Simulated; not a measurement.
# Si3: results and run times by method

Si3 has 3 atoms, and is taken here with a charge of +1 and with spin multiplicity 2. A run at the PBE-QIDH/def2-TZVP level (111 basis functions) finished in 12 s, on 2 threads of an Arm Neoverse V2, building on an earlier run.

Neighbour distances: Si–Si 2.19 Å. Single points, computed with an electronic-structure code. Settings: def2-TZVP (111 functions); unrestricted; no search from other starts; started from an earlier run. Each run used 2 threads of an Arm Neoverse V2.

| Method | Energy (hartree) | Wall time | Notes |
| --- | --- | --- | --- |
| PBE-D4 | −867.66281 | 1.9 s |  |
| r²SCAN-D4 | −868.00122 | 4.9 s |  |
| HF | −866.42160 | 4.8 s |  |
| HSE06-D4 | −867.70376 | 2.6 s |  |
| r²SCAN0-D4 | −867.98093 | 12 s |  |
| r²SCANh-D4 | −867.99272 | 11 s |  |
| PBE-QIDH | −867.43672 | 12 s | 15 frozen orbitals |

No ratio to PBE-D4 is drawn for the higher levels, because of a start from an earlier run. ⟨S²⟩ of the unrestricted determinant reaches 1.59, against 0.75 for a pure spin state.

The PBE-QIDH run was launched with `dft run in.yaml --threads 2 --pin off --events-out ev --progress --plain --max-ram 4352MiB`.

Times are wall-clock times, each measured once on a shared host, where other jobs can slow it. The program was a development build of December 2026, and later builds may differ in speed. The results hold for the settings shown, and need not be converged.
